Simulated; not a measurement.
# What HF and r²SCAN cost for CH4AlGeN

CH4AlGeN has 8 atoms, and is taken here as neutral and with spin multiplicity 1. A run at the r²SCAN-D4/def2-SVP level (98 basis functions) finished in 3.3 s, on 2 threads of an Intel Xeon at 2.5 GHz (Skylake/Cascade Lake).

Neighbour distances include: Ge–C 2.03 Å, Al–N 1.93 Å, Al–C 2.42 Å, C–N 1.17 Å. Single points, run with an electronic-structure code. Hardware for each run: 2 threads of an Intel Xeon at 2.5 GHz (Skylake/Cascade Lake).
- r²SCAN-D4 (def2-SVP, 98 functions; no search from other starts): 3.3 s; energy −2414.14935 hartree, HOMO–LUMO gap 3.58 eV
- HF (STO-3G, 41 functions): 0.66 s; energy −2384.16887 hartree

No ratio is drawn from the two times, since the runs differ in settings.

The r²SCAN-D4/def2-SVP run was launched with `dft run input.yaml --threads 2 --pin off --max-ram 4350MiB --events-out events.jsonl --progress --plain --runs-dir runs`.

Each time is the wall time of a single run on a host shared with other jobs, which makes it rough. The times of the program are those of a development build of December 2026. Unless noted, its times include a search for a lower state from other starts. The results hold for the settings shown, and need not be converged.
